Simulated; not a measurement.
# Ge4S: results and run times by method

The system is a crystal of composition Ge4S. A run at the r²SCAN level (5 atoms, 12×12×12 k mesh) finished in 45 s, on 1 thread of an Intel Xeon 6975P-C (Granite Rapids).

Cell: 5 atoms, space group R-3m, edges of 8.893 Å, angles of 27°, 25.59 Å³ per atom. Single points with forces and stress, computed with an electronic-structure code. Settings: a 12×12×12 k mesh; no spin polarisation. Hardware for each run: 1 thread of an Intel Xeon 6975P-C (Granite Rapids).

| Method | Basis | Gap (eV) | Pressure (GPa) | Largest force (eV/Å) | Wall time | Notes |
| --- | --- | --- | --- | --- | --- | --- |
| PBE | PAW, 420 eV | none | 0.0 | 0.003 | 1.9 min | also bands on a path, DOS, Bader charges, populations and fields on a grid |
| r²SCAN | PAW, 500 eV | none | −2.7 | 0.098 | 45 s |  |

No cost ratio is given, since the runs differ in settings.

The r²SCAN run was launched with `dft run input.yaml --threads 1 --pin off --max-ram 2560MiB --backend cpu --events-out ev --progress --plain --runs-dir out`.

Times are wall-clock times, each measured once on a shared host, where other jobs can slow it. The times of the program are those of a development build of December 2026. The results hold for the settings shown, and need not be converged.
